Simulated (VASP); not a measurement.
# BaBe4Ag2Ge: results and run times by method

The system is a crystal of composition BaBe4Ag2Ge. A run at the HSE06 level (8 atoms, 3×3×3 k mesh) finished in 36 min in VASP, with 1 MPI rank on an AMD EPYC (Zen 5).

Cell: 8 atoms, space group I-42m, edges of 5.581 Å, angles of 114.1°, 114.1° and 100.6°, 16.43 Å³ per atom. Single points with forces and stress, computed with VASP 6.6.1. Settings: no spin polarisation. Each run used 1 MPI rank on an AMD EPYC (Zen 5).

| Method | Basis | k mesh | Gap (eV) | Pressure (GPa) | Largest force (eV/Å) | Wall time | Notes |
| --- | --- | --- | --- | --- | --- | --- | --- |
| PBE | PAW (Ag, Ba_sv, Be, Ge_d), 600 eV | 8×8×8 | none | 18.3 | 2.244 | 5.2 min |  |
| HSE06 | PAW (Ag, Ba_sv, Be, Ge_d), 520 eV | 3×3×3 | none | 18.7 | 2.006 | 36 min | also fields on a grid |

No ratio is drawn from the two times, since the runs differ in settings. The forces show that the atoms are well away from equilibrium. The time of HSE06 includes a first step with PBE, which took 30 s.

Each step of the HSE06 run was launched with `mpirun -np 1 vasp_std > vasp.out`.

Each time is the wall time of a single run on a host shared with other jobs, which makes it rough. The 3×3×3 mesh is coarse, and a denser one would cost more. The results hold for the settings shown, and need not be converged.
